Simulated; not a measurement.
# Ga5H4 at 3 levels of theory: results, times and hardware

Ga5H4 has 9 atoms, and is taken here with a charge of −1 and with spin multiplicity 3, which need not be its ground state. A run at the PBE0-D4/def2-SVP level (180 basis functions) took 13 s, on 4 threads of an Arm Neoverse V2. Every run below took under a minute.

Neighbour distances: Ga–Ga 2.44 to 3.01 Å, Ga–H 1.57 to 1.86 Å. Single points, run with an electronic-structure code. Settings: def2-SVP (180 functions); unrestricted; no search from other starts. Each run used 4 threads of an Arm Neoverse V2.
- PBE-D4 (started from an earlier run): 4.6 s; energy −9624.04958 hartree
- PBE0-D4: 13 s; energy −9624.23372 hartree
- r²SCANh-D4 (started from an earlier run): 17 s; energy −9625.40369 hartree

No ratio to PBE-D4 is drawn for PBE0-D4 or r²SCANh-D4, because of different settings or a start from an earlier run. The highest filled level lies above zero in at least one run, where the extra charge is then held only by the finite basis.

The PBE0-D4 run was launched with `dft run in.yaml --threads 4 --pin off --events-out ev --progress --plain --max-ram 4787MiB`.

Each time is the wall time of a single run on a host shared with other jobs, which makes it rough. The times of the program are those of a development build of December 2026. Results belong to these settings; their convergence is not shown here.
